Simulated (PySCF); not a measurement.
# C3H4BNO2S: results and run times by method

C3H4BNO2S (SMILES OB(O)c1ccsn1) has 12 atoms, and is taken here as neutral and with spin multiplicity 1. A TDDFT calculation at the PBE0/def2-SVPD level (205 basis functions) finished in 28 s in PySCF, on 1 thread of an Arm Neoverse V2. Every run below took under five minutes.

Neighbour distances include: N–S 1.63 Å, C–S 1.71 Å, B–O 1.35 to 1.36 Å, C–N 1.32 Å. TDDFT calculations with polarisability, run with PySCF 2.14.0 (with in-house routines). Settings: density fitting.
- PBE (aug-cc-pVDZ, 224 functions; 6 singlets and 5 triplets): 62 s on 1 thread of an Intel Xeon at 2.7 GHz; lowest singlet excitation 5.03 eV, HOMO–LUMO gap 4.49 eV
- PBE0 (def2-SVPD, 205 functions; 6 singlets and 2 triplets): 28 s on 1 thread of an Arm Neoverse V2; lowest singlet excitation 5.33 eV, HOMO–LUMO gap 6.37 eV

No cost ratio is given, since the runs differ in hardware and settings.

Times are wall-clock times, each measured once on a shared host, where other jobs can slow it. The results hold for the settings shown, and need not be converged.
